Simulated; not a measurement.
# Si3Se3: results and run times by method

Si3Se3 has 6 atoms, and is taken here with a charge of −1 and with spin multiplicity 2. A run at the MP2/def2-TZVPD level (300 basis functions) needed 27 s, on 4 threads of an Arm Neoverse V2, building on an earlier run.

Neighbour distances: Si–Se 2.29 to 2.43 Å, Si–Si 2.43 Å. Single points, computed with an electronic-structure code. Settings: def2-TZVPD (300 functions); unrestricted; no search from other starts; started from an earlier run. Each run used 4 threads of an Arm Neoverse V2.

| Method | Energy (hartree) | Correlation energy (hartree) | Wall time | Notes |
| --- | --- | --- | --- | --- |
| PBE-D4 | −8071.88736 | – | 13 s | also forces |
| revPBE-D4 | −8072.64159 | – | 12 s |  |
| r²SCAN-D4 | −8073.26535 | – | 26 s |  |
| PBE0-D4 | −8072.17475 | – | 24 s |  |
| r²SCAN0-D4 | −8073.22371 | – | 40 s |  |
| MP2 | −8067.62580 | −1.12114 | 27 s | 42 frozen orbitals |

No ratio to PBE-D4 is drawn for the higher levels, since the runs differ in settings. ⟨S²⟩ of the unrestricted determinant reaches 0.96, against 0.75 for a pure spin state.

The MP2 run was launched with `dft run in.yaml --threads 4 --pin off --events-out ev --progress --plain --max-ram 4787MiB`.

Times are wall-clock times, each measured once on a shared host, where other jobs can slow it. The times of the program are those of a development build of December 2026. The results hold for the settings shown, and need not be converged.
